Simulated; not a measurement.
CH4GaN at 11 levels of theory: results, times and hardware

CH4GaN has 7 atoms, and is taken here as neutral and with spin multiplicity 1. A run at the CCSD(T)/def2-TZVPP level (166 basis functions) needed 3.4 s, on 8 threads of an AMD EPYC 9R45 (Zen 5). Every run below took under ten seconds.

Neighbour distances: Ga–N 1.67 Å, C–N 1.42 Å, Ga–H 1.52 Å, C–H 1.10 Å. The geometry need not be a minimum. Single points, computed with an electronic-structure code. Each run used 8 threads of an AMD EPYC 9R45 (Zen 5).

Method     Basis                       Energy (hartree)  Correlation energy (hartree)  HOMO–LUMO gap (eV)  Wall time  Notes
BLYP-D4    def2-TZVPP (166 functions)  −2020.13670       –                             –                   0.30 s
PBE-D4     def2-TZVPP (166 functions)  −2019.68240       –                             –                   0.30 s
B97M-V     def2-TZVPP (166 functions)  −2019.70816       –                             –                   0.80 s
r²SCAN-D4  def2-TZVPP (166 functions)  −2020.02102       –                             –                   0.50 s
B3LYP-D4   def2-TZVPP (166 functions)  −2020.14909       –                             –                   0.35 s
PBE0-D4    def2-TZVPP (166 functions)  −2019.71906       –                             4.84                0.35 s
ωB97M-V    def2-TZVPP (166 functions)  −2019.93071       –                             –                   0.75 s
B2PLYP     def2-TZVPP (166 functions)  −2019.64495       –                             –                   0.80 s     11 frozen orbitals
MP2        def2-QZVPP (323 functions)  −2018.78759       −0.90125                      –                   1.9 s      11 frozen orbitals
RPA@PBE    def2-TZVPP (166 functions)  −2018.77441       −0.98793                      –                   0.60 s     11 frozen orbitals
CCSD(T)    def2-TZVPP (166 functions)  −2018.50488       −0.66434                      –                   3.4 s      11 frozen orbitals

No ratio to PBE-D4/def2-TZVPP is drawn for the higher levels, because of different settings or a very short run.

The CCSD(T)/def2-TZVPP run was launched with:
    dft run in.yaml --threads 8 --pin off --events-out ev --progress --plain --max-ram 19148MiB

Times are wall-clock times, each measured once on a shared host, where other jobs can slow it. The times of the program are those of a development build of December 2026. Unless noted, its times include a search for a lower state from other starts. Results belong to these settings; their convergence is not shown here.
